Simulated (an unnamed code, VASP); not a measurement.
# Timings for CaMg14ZnO16: PBE and r²SCAN

The system is a periodic cell of composition CaMg14ZnO16. A run at the r²SCAN level (32 atoms, 3×3×6 k mesh) took 2.3 min in the unnamed code, on 1 thread of an Arm Neoverse V1.

Cell: 32 atoms, space group P4/mmm, edges of 8.598, 8.598 and 4.325 Å, angles of 90°, 9.99 Å³ per atom. Single points with forces, stress, populations and field gradients, computed with the unnamed code. Settings: a 3×3×6 k mesh; no spin polarisation. Each one ran with 1 thread of an Arm Neoverse V1.

| Method | Basis | Gap (eV) | Pressure (GPa) | Largest force (eV/Å) | Wall time |
| --- | --- | --- | --- | --- | --- |
| PBE | PAW, 420 eV | 3.53 | −0.2 | 0.043 | 79 s |
| r²SCAN | PAW, 500 eV | 4.30 | −5.4 | 0.114 | 2.3 min |

No ratio is drawn from the two times, since the runs differ in settings.

The cell is the same as above. Single point with forces, stress and field gradients, run with VASP 6.6.1. Settings: plane waves to 580 eV with PAW (Ca_sv, Mg, O, Zn); a 3×3×6 k mesh; no spin polarisation. Result: gap 4.27 eV, pressure −6.2 GPa, largest force 0.110 eV/Å.

The r²SCAN (unnamed code) run was launched with `dft run input.yaml --threads 1 --pin off --max-ram 2560MiB --backend cpu --events-out ev --progress --plain --runs-dir out`.

Times are wall-clock times, each measured once on a host shared with other jobs, which makes it rough. The times of the unnamed code are those of a development build of December 2026. Gaps are read on the k mesh, which can miss the band edges. The results hold for the settings shown, and need not be converged.
